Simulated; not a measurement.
How long does r²SCAN take for C2H2LiSi?

C2H2LiSi has 6 atoms, and is taken here with a charge of −1 and with spin multiplicity 1. A run at the r²SCAN-D4/def2-SVPD level (92 basis functions) needed 14 s, on 1 thread of an AMD EPYC (Zen 3). Every run below took under a minute.

Neighbour distances: Li–Si 2.11 Å, C–C 1.21 Å, C–H 1.05 Å. No bond of normal length joins C2H2 and LiSi, which come within 2.40 Å. Single points, run with an electronic-structure code. Each one ran with 1 thread of an AMD EPYC (Zen 3).

Method     Basis                     Energy (hartree)  Wall time  Notes
r²SCAN-D4  def2-SVPD (92 functions)  −373.99097        14 s       no search from other starts
HF         STO-3G (26 functions)     −368.46683        2.2 s

No ratio is drawn from the two times, since the runs differ in settings. A busy host probably lengthened the run of HF/STO-3G.

The r²SCAN-D4/def2-SVPD run was launched with:
    dft run input.yaml --threads 1 --pin off --max-ram 2610MiB --events-out events.jsonl --progress --plain --runs-dir runs

Each time is the wall time of a single run on a shared host, where other jobs can slow it. The times of the program are those of a development build of December 2026. Unless noted, its times include a search for a lower state from other starts. Results belong to these settings; their convergence is not shown here.
